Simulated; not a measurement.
# The cost of calculations on CHClSi

CHClSi has 4 atoms, and is taken here as neutral and with spin multiplicity 1. A run at the CCSDT(Q)/cc-pVDZ level (55 basis functions) took 13 s, on one NVIDIA H100 GPU and 2 threads of an AMD EPYC 7R13 (Zen 3). Every run below took under a minute.

Neighbour distances: Si–Cl 2.04 Å, Si–C 1.81 Å, Si–H 1.49 Å. Single points, computed with an electronic-structure code. Settings: cc-pVDZ (55 functions).

| Method | Energy (hartree) | Correlation energy (hartree) | Wall time | Hardware | Notes |
| --- | --- | --- | --- | --- | --- |
| PBE | −787.83944 | – | 9.5 s | 1 thread, AMD EPYC 7R13 (Zen 3) | unrestricted |
| B97M-V | −788.04058 | – | 32 s | 1 thread, AMD EPYC 7R13 (Zen 3) | unrestricted |
| r²SCAN | −788.14966 | – | 25 s | 1 thread, AMD EPYC 7R13 (Zen 3) | unrestricted |
| HF | −786.73439 | – | 5.5 s | 1 thread, AMD EPYC 7R13 (Zen 3) | unrestricted |
| B3LYP | −788.26017 | – | 6.0 s | 1 thread, AMD EPYC 7R13 (Zen 3) | unrestricted |
| PBE0 | −787.90365 | – | 7.0 s | 1 thread, AMD EPYC 7R13 (Zen 3) | unrestricted |
| ωB97M-V | −788.16629 | – | 19 s | 1 thread, AMD EPYC 7R13 (Zen 3) | unrestricted |
| B2PLYP | −787.91055 | – | 12 s | 1 thread, AMD EPYC 7R13 (Zen 3) | 11 frozen orbitals; unrestricted |
| RPA@PBE | −787.25973 | −0.56198 | 14 s | 1 thread, AMD EPYC 7R13 (Zen 3) | 11 frozen orbitals; unrestricted |
| CCSD(T) | −787.09769 | −0.38285 | 1.5 s | 1 thread, AMD EPYC 7R13 (Zen 3) | 11 frozen orbitals |
| CCSDT(Q) | −787.10072 | −0.38587 | 13 s | 1 × NVIDIA H100 + 2 threads, AMD EPYC 7R13 (Zen 3) | 11 frozen orbitals |

No ratio to PBE is drawn for the higher levels, because of different hardware or settings or searches for a lower state. ⟨S²⟩ of the unrestricted determinant reaches 1.02, against 0.00 for a pure spin state. CCSDT(Q) lies 3.03 millihartree below CCSD(T).

The CCSDT(Q) run was launched with `dft run in.yaml --threads 2 --pin off --events-out ev --progress --plain --max-ram 24576MiB --backend cuda --devices 0, --max-vram 18GiB`.

Each time is the wall time of a single run on a host shared with other jobs, which makes it rough. Other jobs may have used the GPU too. The program was a development build of December 2026, and later builds may differ in speed. Unless noted, its times include a search for a lower state from other starts. Results belong to these settings; their convergence is not shown here.
